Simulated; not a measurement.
Timings for Hg3O2: PBE, CCSD(T) and more

Hg3O2 has 5 atoms, and is taken here as neutral and with spin multiplicity 1. A run at the CCSD(T)/def2-SVP level (124 basis functions) took 5.5 min, on 4 threads of an Intel Xeon at 2.5 GHz, building on an earlier run. Every run below took under ten minutes.

Neighbour distances: O–O 1.24 Å. No bond of normal length joins Hg, Hg, Hg and O2, which come within 2.61 Å. Single points, computed with an electronic-structure code. Settings: no search from other starts; core potential; started from an earlier run. Each one ran with 4 threads of an Intel Xeon at 2.5 GHz.

Method     Basis                      Energy (hartree)  Correlation energy (hartree)  HOMO–LUMO gap (eV)  Wall time  Notes
PBE-D4     def2-SVP (124 functions)   −610.68045        –                             –                   3.4 s
r²SCAN-D4  def2-TZVP (191 functions)  −611.02391        –                             –                   12 s
B3LYP-D4   def2-TZVP (191 functions)  −611.07724        –                             1.78                17 s
HSE06-D4   def2-TZVP (191 functions)  −610.71647        –                             1.50                18 s
PBE0-D4    def2-SVP (124 functions)   −610.52643        –                             2.27                6.5 s
MP2        def2-TZVP (191 functions)  −609.08671        −1.86135                      –                   25 s       2 frozen orbitals
CCSD(T)    def2-SVP (124 functions)   −608.50581        −1.48327                      –                   5.5 min    2 frozen orbitals

No ratio to PBE-D4/def2-SVP is drawn for the higher levels, because of different settings or a start from an earlier run.

The CCSD(T)/def2-SVP run was launched with:
    dft run in.yaml --threads 4 --pin off --events-out ev --progress --plain --max-ram 4787MiB

Each time is the wall time of a single run on a shared host, where other jobs can slow it. The program was a development build of December 2026, and later builds may differ in speed. Results belong to these settings; their convergence is not shown here.
